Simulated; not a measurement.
InSnH4O2Cl: results and run times by method

InSnH4O2Cl has 9 atoms, and is taken here as neutral and with spin multiplicity 1. A run at the r²SCAN-D4/def2-SVP level (118 basis functions) finished in 1.5 s, on 2 threads of an Intel Xeon 6975P-C (Granite Rapids). Every run below took under ten seconds.

Neighbour distances include: Sn–Cl 2.51 Å, In–Cl 2.48 Å, Sn–O 2.30 Å, In–O 1.93 to 2.18 Å. Single points, run with an electronic-structure code. Hardware for each run: 2 threads of an Intel Xeon 6975P-C (Granite Rapids).

Method     Basis                     Energy (hartree)  HOMO–LUMO gap (eV)  Wall time  Notes
r²SCAN-D4  def2-SVP (118 functions)  −1017.36120       3.60                1.5 s      no search from other starts; core potential
HF         STO-3G (77 functions)     −12250.89896      –                   1.2 s

No cost ratio is given, since the runs differ in settings.

The r²SCAN-D4/def2-SVP run was launched with:
    dft run input.yaml --threads 2 --pin off --max-ram 4350MiB --events-out events.jsonl --progress --plain --runs-dir runs

Each time is the wall time of a single run on a shared host, where other jobs can slow it. The times of the program are those of a development build of December 2026. Unless noted, its times include a search for a lower state from other starts. Results belong to these settings; their convergence is not shown here.
